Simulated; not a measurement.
# CH4NaO at 6 levels of theory: results, times and hardware

CH4NaO has 7 atoms, and is taken here with a charge of +1 and with spin multiplicity 1. A run at the CCSD(T)/def2-TZVPP level (150 basis functions) needed 17 s, on 2 threads of an Arm Neoverse V2.

Neighbour distances include: Na–O 2.33 Å, C–O 1.33 Å, Na–H 2.46 Å, O–H 0.97 Å. Single points, computed with an electronic-structure code. Settings: def2-TZVPP (150 functions). Each one ran with 2 threads of an Arm Neoverse V2.

| Method | Energy (hartree) | Correlation energy (hartree) | HOMO–LUMO gap (eV) | Wall time | Notes |
| --- | --- | --- | --- | --- | --- |
| PBE-D4 | −277.48717 | – | – | 1.1 s |  |
| r²SCAN-D4 | −277.64760 | – | – | 2.2 s |  |
| B3LYP-D4 | −277.76783 | – | – | 1.9 s |  |
| PBE0-D4 | −277.50699 | – | 4.87 | 1.5 s |  |
| ωB97M-V | −277.68009 | – | – | 5.5 s |  |
| CCSD(T) | −277.28485 | −0.62031 | – | 17 s | 3 frozen orbitals |

On like hardware and at like settings, r²SCAN-D4 took about 2.0 times as long as PBE-D4, ωB97M-V about 5.0 times and CCSD(T) about 15 times.

The CCSD(T) run was launched with `dft run in.yaml --threads 2 --pin off --events-out ev --progress --plain --max-ram 4352MiB`.

Times are wall-clock times, each measured once on a shared host, where other jobs can slow it. The times of the program are those of a development build of December 2026. Unless noted, its times include a search for a lower state from other starts. The results hold for the settings shown, and need not be converged.
